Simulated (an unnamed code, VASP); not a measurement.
# MoTe2 at 6 levels of theory: results, times and hardware

The system is a crystal of composition MoTe2. A run at the HSE06 level (3 atoms, 6×6×4 k mesh) finished in 2.3 min in the unnamed code, on 2 threads of an Arm Neoverse V1.

Cell: 3 atoms, space group P-3m1, edges of 3.519, 3.519 and 7.214 Å, angles of 90°, 90° and 120°, 25.80 Å³ per atom. Single points with forces and stress, run with the unnamed code. Settings: no spin polarisation.

| Method | Basis | k mesh | Gap (eV) | Pressure (GPa) | Largest force (eV/Å) | Wall time | Hardware | Notes |
| --- | --- | --- | --- | --- | --- | --- | --- | --- |
| PBE | PAW, 420 eV | 6×6×4 | none | 1.9 | 0.242 | 1.6 s | 4 threads, Arm Neoverse N1 |  |
| r²SCAN | PAW, 500 eV | 12×12×4 | none | 1.2 | 0.027 | 11 s | 2 threads, Arm Neoverse V1 | also bands on a path |
| HSE06 | PAW, 420 eV | 6×6×4 | none | −1.6 | 0.238 | 2.3 min | 2 threads, Arm Neoverse V1 | also bands on a path |
| PBE0 | PAW, 420 eV | 6×6×4 | none | −1.7 | 0.242 | 64 s | 2 threads, Arm Neoverse V1 |  |

No ratio to PBE is drawn for r²SCAN, HSE06 or PBE0, since the runs differ in hardware or settings.

The cell is the same as above. Single points with forces and stress, run with VASP 6.6.1. Settings: plane waves to 520 eV with PAW (Mo_sv, Te); no spin polarisation.

| Method | k mesh | Gap (eV) | Pressure (GPa) | Largest force (eV/Å) | Hardware |
| --- | --- | --- | --- | --- | --- |
| PBE | 12×12×4 | none | 1.9 | 0.233 | 1 MPI rank, Intel Xeon Platinum 8259CL (Cascade Lake) |
| r²SCAN | 12×12×4 | none | 1.3 | 0.000 | 1 MPI rank, Intel Xeon Platinum 8259CL (Cascade Lake) |
| HSE06 | 6×6×2 | none | −2.0 | 0.250 | 1 MPI rank, Intel Xeon Platinum 8488C (Sapphire Rapids) |

Starting cell: 3 atoms, space group P-3m1, edges of 3.457, 3.457 and 7.073 Å, angles of 90°, 90° and 120°, 24.41 Å³ per atom. Relaxations of cell and atoms, computed with the unnamed code. Further output: fields on a grid. Settings: a 12×12×4 k mesh; no spin polarisation. Hardware for each run: 2 threads of an Arm Neoverse V1.

| Method | Basis | Relaxed volume (Å³/atom) | Gap (eV) | Wall time |
| --- | --- | --- | --- | --- |
| PBE-D4 | PAW, 420 eV | 24.44 | none | 20 s |
| r²SCAN+rVV10 | PAW, 500 eV | 25.80 | none | 73 s |

No ratio is drawn from the two times, since the runs differ in settings.

The HSE06 (unnamed code) run was launched with `dft run input.yaml --threads 2 --pin off --max-ram 2211MiB --backend cpu --events-out ev --progress --plain --runs-dir out`.

Each time is the wall time of a single run on a shared host, where other jobs can slow it. The unnamed code was a development build of December 2026, and later builds may differ in speed. Results belong to these settings; their convergence is not shown here.
